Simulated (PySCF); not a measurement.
How long does B3LYP take for C2H6AsGa?

C2H6AsGa (SMILES C#[C][GaH2-][AsH3+]) has 10 atoms, and is taken here as neutral and with spin multiplicity 1. An NMR calculation at the B3LYP/pcSseg-2 level (282 basis functions) finished in 48 s in PySCF, on 1 thread of an Arm Neoverse V1. Every run below took under five minutes.

Neighbour distances include: Ga–As 2.64 Å, Ga–C 1.95 Å, C–C 1.22 Å, As–H 1.51 Å. NMR calculations, run with PySCF 2.14.0 (with in-house routines). Settings: pcSseg-2 (282 functions); density fitting. Each one ran with 1 thread of an Arm Neoverse V1.

Method     Mean C shielding (ppm)  Mean H shielding (ppm)  HOMO–LUMO gap (eV)  Wall time
BP86       78.4                    27.53                   4.81                56 s
PBE        78.1                    27.52                   4.79                55 s
B3LYP      77.4                    27.82                   6.30                48 s
CAM-B3LYP  77.8                    27.80                   8.99                66 s
PBE0       80.5                    27.66                   6.79                48 s

At the same numerical settings on the same kind of machine, PBE0 took about 0.86 times as long as PBE. A ratio under one can come from fewer iterations or a quieter host.

Each time is the wall time of a single run on a host shared with other jobs, which makes it rough. The results hold for the settings shown, and need not be converged.
